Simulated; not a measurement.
The cost of calculations on BaPbO3

The system is a crystal of composition BaPbO3. A run at the HSE06 level (10 atoms, 4×4×4 k mesh) finished in 2.9 min, on 4 threads of an Arm Neoverse V2. Every run below took under five minutes.

Cell: 10 atoms, space group Imma, edges of 6.059 Å, angles of 120.1°, 90.4° and 119.4°, 15.79 Å³ per atom. Single points with forces, stress and bands on a path, run with an electronic-structure code. Settings: no spin polarisation. Each run used 4 threads of an Arm Neoverse V2.

Method  Basis        k mesh  Gap (eV)  Pressure (GPa)  Largest force (eV/Å)  Wall time
PBE     PAW, 420 eV  6×6×6   0.22      4.2             0.137                 11 s
r²SCAN  PAW, 500 eV  6×6×6   0.29      0.0             0.001                 14 s
HSE06   PAW, 420 eV  4×4×4   0.50      −1.9            0.023                 2.9 min
PBE0    PAW, 420 eV  4×4×4   1.11      −2.1            0.023                 2.9 min

No ratio to PBE is drawn for r²SCAN, HSE06 or PBE0, since the runs differ in settings.

Starting cell: 10 atoms, space group Imma, edges of 6.138 Å, angles of 120.2°, 90.4° and 119.3°, 16.41 Å³ per atom. Relaxations of cell and atoms, run with an electronic-structure code. Settings: an 8×8×8 k mesh; no spin polarisation. Hardware for each run: 4 threads of an Arm Neoverse V2.

Method      Basis        Relaxed volume (Å³/atom)  Gap (eV)  Wall time
PBE-D3(BJ)  PAW, 420 eV  16.05                     0.25      2.1 min
r²SCAN      PAW, 500 eV  15.79                     0.29      2.9 min

No cost ratio is given, since the runs differ in settings.

The HSE06 run was launched with:
    dft run input.yaml --threads 4 --pin off --max-ram 7372MiB --backend cpu --events-out ev --progress --plain --runs-dir out

Times are wall-clock times, each measured once on a shared host, where other jobs can slow it. The times of the program are those of a development build of December 2026. Gaps are read on the k mesh, which can miss the band edges. The results hold for the settings shown, and need not be converged.
